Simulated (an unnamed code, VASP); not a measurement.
# The cost of calculations on ZrSe2

The system is a crystal of composition ZrSe2. A relaxation of cell and atoms at the HSE06 level (3 atoms, 4×4×4 k mesh) finished in the unnamed code.

Starting cell: 3 atoms, space group Fm-3m, edges of 4.654 Å, angles of 60°, 23.76 Å³ per atom. Relaxations of cell and atoms, computed with the unnamed code. Settings: no spin polarisation.

| Method | Basis | k mesh | Relaxed volume (Å³/atom) | Gap (eV) |
| --- | --- | --- | --- | --- |
| r²SCAN | PAW, 500 eV | 12×12×12 | 23.79 | none |
| HSE06 | PAW, 420 eV | 4×4×4 | 23.44 | 0.13 |

The cell is the same as at the start above. Single points, computed with VASP 6.6.1. Settings: plane waves to 520 eV with PAW (Se, Zr_sv); a 4×4×4 k mesh; no spin polarisation.

| Method | Gap (eV) | Pressure (GPa) | Wall time | Hardware |
| --- | --- | --- | --- | --- |
| PBE | none | 0.2 | 13 s | 1 MPI rank, AMD EPYC 9R45 (Zen 5) |
| r²SCAN | 0.04 | −0.4 | 55 s | 1 MPI rank, Intel Xeon Platinum 8488C (Sapphire Rapids) |
| HSE06 | 0.12 | −1.4 | 30 min | 1 MPI rank, Intel Xeon Platinum 8488C (Sapphire Rapids) |

No ratio to PBE is drawn for r²SCAN or HSE06, since the runs differ in hardware and settings. HSE06 gives a gap of 0.12 eV where PBE gives none. The times of r²SCAN and HSE06 include a first step with PBE, which took 13 s and 16 s.

The HSE06 (unnamed code) run was launched with `dft run input.yaml --threads 2 --pin off --max-ram 2211MiB --backend cpu --events-out ev --progress --plain --runs-dir out`.

Times are wall-clock times, each measured once on a host shared with other jobs, which makes it rough. Gaps are read on the k mesh, which can miss the band edges. The results hold for the settings shown, and need not be converged.
